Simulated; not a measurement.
# The cost of calculations on C2H2AlF

C2H2AlF has 6 atoms, and is taken here as neutral and with spin multiplicity 1. A run at the r²SCAN-D4/def2-SVP level (70 basis functions) finished in 0.77 s, on 2 threads of an Intel Xeon at 2.7 GHz. Every run below took under ten seconds.

Neighbour distances: Al–F 1.66 Å, C–C 1.20 Å, C–H 1.05 Å. No bond of normal length joins C2H2 and AlF, which come within 2.58 Å. Single points, computed with an electronic-structure code. Each run used 2 threads of an Intel Xeon at 2.7 GHz.

| Method | Basis | Energy (hartree) | Wall time | Notes |
| --- | --- | --- | --- | --- |
| r²SCAN-D4 | def2-SVP (70 functions) | −419.31434 | 0.77 s | no search from other starts |
| HF | STO-3G (26 functions) | −412.89460 | 0.17 s |  |

No ratio is drawn from the two times, since the runs differ in settings.

The r²SCAN-D4/def2-SVP run was launched with `dft run input.yaml --threads 2 --pin off --max-ram 4350MiB --events-out events.jsonl --progress --plain --runs-dir runs`.

Each time is the wall time of a single run on a shared host, where other jobs can slow it. The program was a development build of December 2026, and later builds may differ in speed. Unless noted, its times include a search for a lower state from other starts. The results hold for the settings shown, and need not be converged.
